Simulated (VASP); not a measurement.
# The cost of calculations on PbSn3Se4

The system is a crystal of composition PbSn3Se4. A run at the r²SCAN level (8 atoms, 8×8×4 k mesh) finished in 21 min in VASP, with 1 MPI rank on an AMD EPYC (Zen 5).

Cell: 8 atoms, space group P4/mmm, edges of 4.315, 4.315 and 12.208 Å, angles of 90°, 28.41 Å³ per atom. Single points with forces, stress and fields on a grid, run with VASP 6.6.1. Settings: plane waves to 520 eV with PAW (Pb_d, Se, Sn_d); an 8×8×4 k mesh; no spin polarisation. Each one ran with 1 MPI rank on an AMD EPYC (Zen 5).
- PBE: 5.5 min; gap 0.12 eV, pressure 0.0 GPa, largest force 0.001 eV/Å
- r²SCAN: 21 min; gap 0.04 eV, pressure −1.0 GPa, largest force 0.020 eV/Å

With matching settings and hardware, r²SCAN took about 3.7 times as long as PBE. From PBE to r²SCAN the gap goes from 0.12 to 0.04 eV. The time of r²SCAN includes a first step with PBE, which took 4.8 min.

Each step of the r²SCAN run was launched with `mpirun -np 1 vasp_std > vasp.out`.

Times are wall-clock times, each measured once on a shared host, where other jobs can slow it. Gaps are read on the k mesh, which can miss the band edges. The results hold for the settings shown, and need not be converged.
